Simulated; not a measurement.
# How long does r²SCAN take for C2H5AlFGa?

C2H5AlFGa has 10 atoms, and is taken here as neutral and with spin multiplicity 1. A run at the r²SCAN-D4/def2-SVP level (117 basis functions) needed 2.4 s, on 2 threads of an Arm Neoverse V2. Every run below took under ten seconds.

Neighbour distances include: Ga–Al 2.74 Å, Ga–C 2.40 Å, Al–F 1.70 Å, Al–C 1.93 to 2.15 Å. Single points, computed with an electronic-structure code. Each run used 2 threads of an Arm Neoverse V2.

| Method | Basis | Energy (hartree) | Wall time | Notes |
| --- | --- | --- | --- | --- |
| r²SCAN-D4 | def2-SVP (117 functions) | −2345.79795 | 2.4 s | no search from other starts |
| HF | STO-3G (47 functions) | −2315.57495 | 0.80 s |  |

No cost ratio is given, since the runs differ in settings.

The r²SCAN-D4/def2-SVP run was launched with `dft run input.yaml --threads 2 --pin off --max-ram 4350MiB --events-out events.jsonl --progress --plain --runs-dir runs`.

Times are wall-clock times, each measured once on a shared host, where other jobs can slow it. The program was a development build of December 2026, and later builds may differ in speed. Unless noted, its times include a search for a lower state from other starts. Results belong to these settings; their convergence is not shown here.
